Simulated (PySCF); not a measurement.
# C9H14: results and run times by method

C9H14 (SMILES C=CC(=CC)CC(=C)C) has 23 atoms, and is taken here as neutral and with spin multiplicity 1. A run at the B3LYP/def2-SVP level (196 basis functions) needed 17 s in PySCF, on 1 thread of an Arm Neoverse V1.

Neighbour distances: C–C 1.32 to 1.52 Å, C–H 1.08 to 1.09 Å. NMR calculation, computed with PySCF 2.14.0 (with in-house routines). Settings: 6-31G* (154 functions); density fitting. WP04 took 24 s on 1 thread of an Arm Neoverse V1. Result: mean C shielding 97.5 ppm, mean H shielding 29.35 ppm, HOMO–LUMO gap 4.78 eV.

The geometry is the same as above. Single point, run with PySCF 2.14.0 (with in-house routines). Settings: def2-SVP (196 functions); density fitting. B3LYP took 17 s on 1 thread of an Arm Neoverse V1. Result: energy −351.07592 hartree, HOMO–LUMO gap 5.27 eV, dipole 0.66 D.

Each time is the wall time of a single run on a host shared with other jobs, which makes it rough. Results belong to these settings; their convergence is not shown here.
